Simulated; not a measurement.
# The cost of calculations on BSiNH5

BSiNH5 (SMILES B[NH+]=[SiH2]) has 8 atoms, and is taken here with a charge of +1 and with spin multiplicity 1. A run at the CCSD(T)/def2-TZVP level (129 basis functions) finished in 6.9 s, on 1 thread of an Intel Xeon 6975P-C (Granite Rapids).

Neighbour distances include: Si–N 1.67 Å, B–N 1.46 Å, Si–H 1.47 to 1.48 Å, N–H 1.02 Å. Single points, computed with an electronic-structure code. Each run used 1 thread of an Intel Xeon 6975P-C (Granite Rapids).

| Method | Basis | Energy (hartree) | Correlation energy (hartree) | HOMO–LUMO gap (eV) | Wall time | Notes |
| --- | --- | --- | --- | --- | --- | --- |
| PBE0 | def2-TZVPD (162 functions) | −371.64279 | – | 5.91 | 3.0 s | also forces |
| CCSD(T) | def2-TZVP (129 functions) | −371.23594 | −0.44595 | – | 6.9 s | 7 frozen orbitals |

No ratio is drawn from the two times, since the runs differ in settings.

Another geometry was used too. Neighbour distances include: Si–N 1.69 Å, B–N 1.45 Å, Si–H 1.45 Å, N–H 1.02 Å. Single point, computed with an electronic-structure code. Settings: def2-SVP (71 functions); no search from other starts. r²SCAN-D4 took 0.82 s on 1 thread of an Intel Xeon 6975P-C (Granite Rapids). Result: energy −371.59151 hartree, HOMO–LUMO gap 3.91 eV.

The CCSD(T)/def2-TZVP run was launched with `dft run input.yaml --threads 1 --pin off --max-ram 2610MiB --events-out events.jsonl --progress --plain --runs-dir runs`.

Times are wall-clock times, each measured once on a shared host, where other jobs can slow it. The times of the program are those of a development build of December 2026. Unless noted, its times include a search for a lower state from other starts. The results hold for the settings shown, and need not be converged.
